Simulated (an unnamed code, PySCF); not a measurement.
# Timings for C6H7Cl: r²SCAN, CCSD(T) and more

C6H7Cl (SMILES C=CC=CC(=C)Cl) has 14 atoms, and is taken here as neutral and with spin multiplicity 1. A run at the CCSD(T)/def2-SVP level (137 basis functions) needed 67 s in the unnamed code, on 2 threads of an Intel Xeon at 2.5 GHz (Skylake/Cascade Lake).

Neighbour distances: C–Cl 1.76 Å, C–C 1.36 to 1.45 Å, C–H 1.10 to 1.11 Å. Single points, run with the unnamed code. Each run used 2 threads of an Intel Xeon at 2.5 GHz (Skylake/Cascade Lake).

| Method | Basis | Energy (hartree) | Correlation energy (hartree) | Wall time | Notes |
| --- | --- | --- | --- | --- | --- |
| MP2 | def2-TZVPP (326 functions) | −691.97234 | −1.15368 | 36 s | 11 frozen orbitals |
| CCSD(T) | def2-SVP (137 functions) | −691.44109 | −1.03511 | 67 s | 11 frozen orbitals |

No ratio is drawn from the two times, since the runs differ in settings.

Another geometry was used too. Neighbour distances: C–Cl 1.74 Å, C–C 1.33 to 1.44 Å, C–H 1.07 to 1.08 Å. TDDFT calculation with polarisability, run with PySCF 2.14.0 (with in-house routines). Settings: def2-SVPD (203 functions); density fitting; PBE0 (1 singlet and 5 triplets). Result: lowest singlet excitation 4.71 eV, HOMO–LUMO gap 4.78 eV.

Neighbour distances: C–Cl 1.74 Å, C–C 1.33 to 1.44 Å, C–H 1.07 to 1.08 Å. Single point, run with the unnamed code. Settings: def2-SVP (137 functions); no search from other starts. r²SCAN-D4 took 5.1 s on 2 threads of an Intel Xeon at 2.5 GHz (Skylake/Cascade Lake). Result: energy −692.50068 hartree, HOMO–LUMO gap 3.32 eV.

The CCSD(T)/def2-SVP run was launched with `dft run input.yaml --threads 2 --pin off --max-ram 5220MiB --events-out events.jsonl --progress --plain --runs-dir runs`.

Times are wall-clock times, each measured once on a shared host, where other jobs can slow it. The times of the unnamed code are those of a development build of December 2026. Unless noted, its times include a search for a lower state from other starts. The results hold for the settings shown, and need not be converged.
